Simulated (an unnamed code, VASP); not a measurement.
# How long does B3LYP take for SnSe?

The system is a crystal of composition SnSe. A run at the B3LYP level (8 atoms, 2×4×4 k mesh) needed 25 s in the unnamed code, on one NVIDIA H100 GPU and 2 threads of an AMD EPYC 7R13 (Zen 3).

Cell: 8 atoms, space group Pnma, edges of 11.812, 4.208 and 4.559 Å, angles of 90°, 28.32 Å³ per atom. Single points, run with the unnamed code. Settings: no spin polarisation.

| Method | Basis | k mesh | Gap (eV) | Wall time | Hardware | Notes |
| --- | --- | --- | --- | --- | --- | --- |
| PBE | PAW (an earlier set), 420 eV | 2×4×4 | 1.04 | 16 s | 8 threads, Intel Xeon Platinum 8488C (Sapphire Rapids) | also bands on a path |
| r²SCAN | PAW (an earlier set), 500 eV | 3×7×6 | 1.02 | 82 s | 8 threads, Intel Xeon Platinum 8488C (Sapphire Rapids) | also bands on a path |
| B3LYP | PAW (an earlier set), 420 eV | 2×4×4 | 1.94 | 25 s | 1 × NVIDIA H100 + 2 threads, AMD EPYC 7R13 (Zen 3) |  |
| HSE06 | PAW (an earlier set), 420 eV | 2×4×4 | 1.44 | 29 s | 8 threads, Intel Xeon Platinum 8488C (Sapphire Rapids) |  |
| PBE0 | PAW (an earlier set), 420 eV | 2×4×4 | 2.03 | 23 s | 8 threads, Intel Xeon Platinum 8488C (Sapphire Rapids) |  |

No ratio to PBE is drawn for the higher levels, since the runs differ in hardware or settings. The gap is 0.90 eV wider with B3LYP than with PBE.

Starting cell: 8 atoms, space group Pnma, edges of 11.510, 4.173 and 4.318 Å, angles of 90°, 25.93 Å³ per atom. Relaxation of cell and atoms, run with VASP 6.6.1. Settings: plane waves to 600 eV with PAW (Se, Sn_d); a 2×6×6 k mesh; no spin polarisation; r²SCAN+rVV10 with 4 MPI ranks on an Intel Xeon 6975P-C (Granite Rapids). Result: relaxed volume 27.36 Å³/atom, gap 0.90 eV.

r²SCAN+rVV10 includes a first step with PBE.

Each step of the r²SCAN+rVV10 run was launched with `mpirun -np 4 vasp_std > vasp.out`.

Each time is the wall time of a single run on a shared host, where other jobs can slow it. Other jobs may have used the GPU too. The unnamed code was a development build of December 2026, and later builds may differ in speed. Gaps are read on the k mesh, which can miss the band edges. The results hold for the settings shown, and need not be converged.
